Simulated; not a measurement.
# Timings for CH5SSi: HF and r²SCAN

CH5SSi (SMILES C[SiH].[SH]) has 8 atoms, and is taken here as neutral and with spin multiplicity 2. A run at the r²SCAN-D4/def2-SVP level (75 basis functions) took 2.5 s, on 1 thread of an AMD EPYC 9R45 (Zen 5). Every run below took under ten seconds.

Neighbour distances: Si–C 1.89 Å, S–H 1.33 Å, Si–H 1.48 Å, C–H 1.09 to 1.10 Å. No bond of normal length joins CH4Si and HS, which come within 2.29 Å. Single points, run with an electronic-structure code. Settings: unrestricted. Each run used 1 thread of an AMD EPYC 9R45 (Zen 5).
- r²SCAN-D4 (def2-SVP, 75 functions; no search from other starts): 2.5 s; energy −728.34119 hartree
- HF (STO-3G, 28 functions): 0.38 s; energy −718.96688 hartree

No cost ratio is given, since the runs differ in settings. ⟨S²⟩ of the unrestricted determinant reaches 1.03, against 0.75 for a pure spin state.

The r²SCAN-D4/def2-SVP run was launched with `dft run input.yaml --threads 1 --pin off --max-ram 2610MiB --events-out events.jsonl --progress --plain --runs-dir runs`.

Each time is the wall time of a single run on a shared host, where other jobs can slow it. The program was a development build of December 2026, and later builds may differ in speed. Unless noted, its times include a search for a lower state from other starts. The results hold for the settings shown, and need not be converged.
